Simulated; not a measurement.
# How long does r²SCAN take for CH5NNaS?

CH5NNaS (SMILES C[S+](N)[Na]) has 9 atoms, and is taken here with a charge of +1 and with spin multiplicity 1. A run at the r²SCAN-D4/def2-SVP level (86 basis functions) needed 4.5 s, on 2 threads of an AMD EPYC (Zen 3). Every run below took under ten seconds.

Neighbour distances include: Na–S 3.27 Å, N–S 1.72 Å, C–S 1.81 Å, N–H 1.02 Å. Single points, computed with an electronic-structure code. Hardware for each run: 2 threads of an AMD EPYC (Zen 3).
- r²SCAN-D4 (def2-SVP, 86 functions; no search from other starts): 4.5 s; energy −655.77677 hartree
- HF (STO-3G, 33 functions): 0.75 s; energy −647.00536 hartree

No ratio is drawn from the two times, since the runs differ in settings.

The r²SCAN-D4/def2-SVP run was launched with `dft run input.yaml --threads 2 --pin off --max-ram 4350MiB --events-out events.jsonl --progress --plain --runs-dir runs`.

Each time is the wall time of a single run on a shared host, where other jobs can slow it. The program was a development build of December 2026, and later builds may differ in speed. Unless noted, its times include a search for a lower state from other starts. Results belong to these settings; their convergence is not shown here.
